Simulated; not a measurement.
The cost of calculations on GeNH3ClF

GeNH3ClF has 7 atoms, and is taken here as neutral and with spin multiplicity 1. A run at the r²SCAN-D4/def2-SVP level (93 basis functions) finished in 3.3 s, on 2 threads of an Intel Xeon at 2.5 GHz (Skylake/Cascade Lake).

Neighbour distances: Ge–Cl 2.19 Å, Ge–F 1.87 Å, N–H 1.01 Å. No bond of normal length joins GeClF and NH3, which come within 2.39 Å. Single points, run with an electronic-structure code. Each one ran with 2 threads of an Intel Xeon at 2.5 GHz (Skylake/Cascade Lake).

Method     Basis                    Energy (hartree)  Wall time  Notes
r²SCAN-D4  def2-SVP (93 functions)  −2693.07413       3.3 s      no search from other starts
HF         STO-3G (40 functions)    −2659.89873       0.86 s

No cost ratio is given, since the runs differ in settings.

The r²SCAN-D4/def2-SVP run was launched with:
    dft run input.yaml --threads 2 --pin off --max-ram 4350MiB --events-out events.jsonl --progress --plain --runs-dir runs

Times are wall-clock times, each measured once on a host shared with other jobs, which makes it rough. The times of the program are those of a development build of December 2026. Unless noted, its times include a search for a lower state from other starts. Results belong to these settings; their convergence is not shown here.
